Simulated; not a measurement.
# CH4IS: results and run times by method

CH4IS has 7 atoms, and is taken here with a charge of −1 and with spin multiplicity 1. A run at the CCSD(T)/def2-TZVPPD level (215 basis functions) took 56 s, on 4 threads of an AMD EPYC 9B14. Every run below took under a minute.

Neighbour distances: C–I 2.24 Å, S–H 1.35 Å, C–H 1.08 Å. No bond of normal length joins CH3I and HS, which come within 2.92 Å. Single points, computed with an electronic-structure code. Settings: core potential. Each run used 4 threads of an AMD EPYC 9B14.

| Method | Basis | Energy (hartree) | Correlation energy (hartree) | HOMO–LUMO gap (eV) | Wall time | Notes |
| --- | --- | --- | --- | --- | --- | --- |
| LDA | def2-TZVPPD (215 functions) | −734.30596 | – | – | 0.75 s |  |
| PBE-D4 | def2-TZVPPD (215 functions) | −736.25418 | – | – | 1.3 s |  |
| B97M-V | def2-TZVPPD (215 functions) | −736.37419 | – | – | 4.2 s |  |
| r²SCAN-D4 | def2-TZVPPD (215 functions) | −736.55403 | – | – | 2.5 s |  |
| B3LYP-D4 | def2-TZVPPD (215 functions) | −736.62200 | – | – | 1.6 s |  |
| PBE0-D4 | def2-TZVPPD (215 functions) | −736.31424 | – | 3.40 | 1.6 s |  |
| ωB97M-V | def2-TZVPPD (215 functions) | −736.41503 | – | – | 4.3 s |  |
| B2PLYP | def2-TZVPPD (215 functions) | −736.15541 | – | – | 3.0 s | 10 frozen orbitals |
| MP2 | def2-QZVPPD (365 functions) | −735.53698 | −1.08406 | – | 7.5 s | 10 frozen orbitals |
| RPA@PBE | def2-TZVPPD (215 functions) | −735.69217 | −1.29626 | – | 3.9 s | 10 frozen orbitals |
| CCSD(T) | def2-TZVPPD (215 functions) | −735.35944 | −0.91999 | – | 56 s | 10 frozen orbitals |

With matching settings and hardware, B2PLYP/def2-TZVPPD took about 2.3 times as long as PBE-D4/def2-TZVPPD, RPA@PBE/def2-TZVPPD about 3.0 times and CCSD(T)/def2-TZVPPD about 43 times. No ratio to PBE-D4/def2-TZVPPD is drawn for MP2/def2-QZVPPD, since the runs differ in settings.

The CCSD(T)/def2-TZVPPD run was launched with `dft run in.yaml --threads 4 --pin off --events-out ev --progress --plain --max-ram 9574MiB`.

Each time is the wall time of a single run on a host shared with other jobs, which makes it rough. The times of the program are those of a development build of December 2026. Unless noted, its times include a search for a lower state from other starts. The results hold for the settings shown, and need not be converged.
